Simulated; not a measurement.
# CH4BFS: results and run times by method

CH4BFS (SMILES FBCS) has 8 atoms, and is taken here as neutral and with spin multiplicity 1. A run at the r²SCAN-D4/def2-SVP level (80 basis functions) took 1.4 s, on 2 threads of an Arm Neoverse V1.

Neighbour distances include: C–S 1.83 Å, B–F 1.31 Å, B–C 1.58 Å, S–H 1.33 Å. Single points, run with an electronic-structure code. Each run used 2 threads of an Arm Neoverse V1.
- r²SCAN-D4 (def2-SVP, 80 functions; no search from other starts): 1.4 s; energy −563.07616 hartree
- HF (STO-3G, 28 functions): 0.10 s; energy −555.36589 hartree

No ratio is drawn from the two times, since the runs differ in settings.

The r²SCAN-D4/def2-SVP run was launched with `dft run input.yaml --threads 2 --pin off --max-ram 4350MiB --events-out events.jsonl --progress --plain --runs-dir runs`.

Each time is the wall time of a single run on a shared host, where other jobs can slow it. The program was a development build of December 2026, and later builds may differ in speed. Unless noted, its times include a search for a lower state from other starts. The results hold for the settings shown, and need not be converged.
